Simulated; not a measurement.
# CH5BClLiSi: results and run times by method

CH5BClLiSi has 10 atoms, and is taken here as neutral and with spin multiplicity 1. A run at the r²SCAN-D4/def2-SVP level (98 basis functions) took 1.8 s, on 2 threads of an Arm Neoverse V2. Every run below took under ten seconds.

Neighbour distances include: B–Cl 1.92 Å, Si–C 1.87 Å, Li–Cl 2.13 Å, Li–Si 2.52 Å. Single points, computed with an electronic-structure code. Each one ran with 2 threads of an Arm Neoverse V2.
- r²SCAN-D4 (def2-SVP, 98 functions; no search from other starts): 1.8 s; energy −822.80318 hartree
- HF (STO-3G, 38 functions): 0.14 s; energy −812.28176 hartree

No ratio is drawn from the two times, since the runs differ in settings.

The r²SCAN-D4/def2-SVP run was launched with `dft run input.yaml --threads 2 --pin off --max-ram 4350MiB --events-out events.jsonl --progress --plain --runs-dir runs`.

Times are wall-clock times, each measured once on a host shared with other jobs, which makes it rough. The program was a development build of December 2026, and later builds may differ in speed. Unless noted, its times include a search for a lower state from other starts. Results belong to these settings; their convergence is not shown here.
